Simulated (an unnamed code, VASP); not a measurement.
The cost of calculations on YN

The system is a periodic cell of composition YN. A relaxation of the atoms at the r²SCAN level (32 atoms, 2×2×2 shifted k mesh) took 53 s in the unnamed code, on 8 threads of an Arm Neoverse V1.

Starting cell: 32 atoms, space group P1, edges of 8.480 Å, angles of 109.5°, 14.67 Å³ per atom. Relaxation of the atoms, run with the unnamed code. Settings: plane waves to 500 eV with PAW; a 2×2×2 shifted k mesh; no spin polarisation. r²SCAN took 53 s on 8 threads of an Arm Neoverse V1. Result: gap 1.14 eV.

Another cell: 32 atoms, space group Fm-3m, edges of 8.497 Å, angles of 109.5°, 14.76 Å³ per atom. Single point, run with VASP 6.6.1. Settings: plane waves to 520 eV with PAW (N, Y_sv); a 3×3×3 k mesh; no spin polarisation; PBE. Result: gap 0.21 eV, pressure −0.1 GPa.

The r²SCAN run was launched with:
    dft run input.yaml --threads 8 --pin off --max-ram 14336MiB --backend cpu --events-out ev --progress --plain --runs-dir out

Each time is the wall time of a single run on a shared host, where other jobs can slow it. The unnamed code was a development build of December 2026, and later builds may differ in speed. Gaps are read on the k mesh, which can miss the band edges. The results hold for the settings shown, and need not be converged.
